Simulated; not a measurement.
Ge2Te3 at 9 levels of theory: results, times and hardware

Ge2Te3 has 5 atoms, and is taken here as neutral and with spin multiplicity 1. A run at the CCSD(T)/def2-SVP level (142 basis functions) took 60 s, on 4 threads of an Arm Neoverse V1, building on an earlier run. Every run below took under five minutes.

Neighbour distances: Te–Te 2.77 Å, Ge–Te 2.56 to 2.60 Å. Single points, computed with an electronic-structure code. Settings: no search from other starts. Each run used 4 threads of an Arm Neoverse V1.

Method        Basis                      Energy (hartree)  Correlation energy (hartree)  HOMO–LUMO gap (eV)  Dipole (D)  Wall time  Notes
PBE-D4        def2-TZVP (246 functions)  −4957.63543       –                             2.10                0.14        4.9 s      core potential; started from an earlier run; also forces
revPBE-D4     def2-TZVP (246 functions)  −4958.09867       –                             2.12                –           4.2 s      core potential; started from an earlier run
r²SCAN-D4     def2-TZVP (246 functions)  −4958.55024       –                             2.29                –           9.5 s      core potential; started from an earlier run
HF            STO-3G (117 functions)     −23745.07215      –                             9.26                –           2.5 s
BHLYP-D4      def2-TZVP (246 functions)  −4958.05270       –                             4.97                –           16 s       core potential; started from an earlier run
CAM-B3LYP-D4  def2-TZVP (246 functions)  −4958.46724       –                             5.48                –           13 s       core potential; started from an earlier run
PBE0-D4       def2-TZVP (246 functions)  −4957.77347       –                             3.51                –           13 s       core potential; started from an earlier run
MP2           def2-TZVP (246 functions)  −4953.72245       −1.84037                      –                   –           13 s       30 frozen orbitals; core potential; started from an earlier run
CCSD(T)       def2-SVP (142 functions)   −4952.13943       −0.81806                      –                   –           60 s       30 frozen orbitals; core potential; started from an earlier run

No ratio to PBE-D4/def2-TZVP is drawn for the higher levels, since the runs differ in settings.

The CCSD(T)/def2-SVP run was launched with:
    dft run in.yaml --threads 4 --pin off --events-out ev --progress --plain --max-ram 4787MiB

Times are wall-clock times, each measured once on a shared host, where other jobs can slow it. The times of the program are those of a development build of December 2026. The results hold for the settings shown, and need not be converged.
